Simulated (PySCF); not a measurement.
The cost of calculations on C3H4LiN2

C3H4LiN2 has 10 atoms, and is taken here with a charge of +1 and with spin multiplicity 1. A run at the PBE0-D3(BJ)/def2-TZVP level (193 basis functions) finished in 8.3 s in PySCF, on 1 thread of an Arm Neoverse V1. Every run below took under a minute.

Neighbour distances include: C–N 1.33 to 1.38 Å, C–C 1.37 Å, Li–N 1.90 Å, N–H 1.01 Å. Single points, run with PySCF 2.14.0 (with in-house routines). Settings: def2-TZVP (193 functions); density fitting. Hardware for each run: 1 thread of an Arm Neoverse V1.

Method       Energy (hartree)  HOMO–LUMO gap (eV)  Wall time
OPBE         −233.56937        4.55                18 s
TPSS-D3(BJ)  −233.72452        4.95                28 s
HF           −232.21944        9.66                2.4 s
BHandHLYP    −233.53247        7.42                8.4 s
PBE0-D3(BJ)  −233.39612        6.43                8.3 s

On like hardware and at like settings, PBE0-D3(BJ) took about 0.45 times as long as OPBE. A ratio under one can come from fewer iterations or a quieter host. No ratio to OPBE is drawn for TPSS-D3(BJ), since the runs differ in settings.

Times are wall-clock times, each measured once on a host shared with other jobs, which makes it rough. The results hold for the settings shown, and need not be converged.
